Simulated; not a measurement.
# K2MgF4 at 2 levels of theory: results, times and hardware

The system is a crystal of composition K2MgF4. A relaxation of cell and atoms at the r²SCAN+rVV10 level (7 atoms, 6×6×6 k mesh) finished in 88 s, on 4 threads of an Arm Neoverse V1. Every run below took under five minutes.

Starting cell: 7 atoms, space group I-4, edges of 7.054 Å, angles of 135.2°, 135.2° and 65.3°, 24.55 Å³ per atom. Relaxation of cell and atoms, computed with an electronic-structure code. Further output: fields on a grid. Settings: plane waves to 500 eV with PAW; a 6×6×6 k mesh; no spin polarisation. r²SCAN+rVV10 took 88 s on 4 threads of an Arm Neoverse V1. Result: relaxed volume 24.28 Å³/atom, gap 6.23 eV.

Starting cell: 7 atoms, space group P1, edges of 7.005, 7.071 and 7.061 Å, angles of 136.3°, 135.9° and 64.4°, 23.66 Å³ per atom. Relaxation of cell and atoms, run with an electronic-structure code. Settings: plane waves to 420 eV with PAW; a 4×4×4 k mesh; no spin polarisation. PBEsol took 49 s on 4 threads of an Arm Neoverse V1. Result: relaxed volume 24.55 Å³/atom, gap 5.67 eV.

The r²SCAN+rVV10 run was launched with `dft run input.yaml --threads 4 --pin off --max-ram 4608MiB --backend cpu --events-out ev --progress --plain --runs-dir out`.

Times are wall-clock times, each measured once on a shared host, where other jobs can slow it. The times of the program are those of a development build of December 2026. Gaps are read on the k mesh, which can miss the band edges. The results hold for the settings shown, and need not be converged.
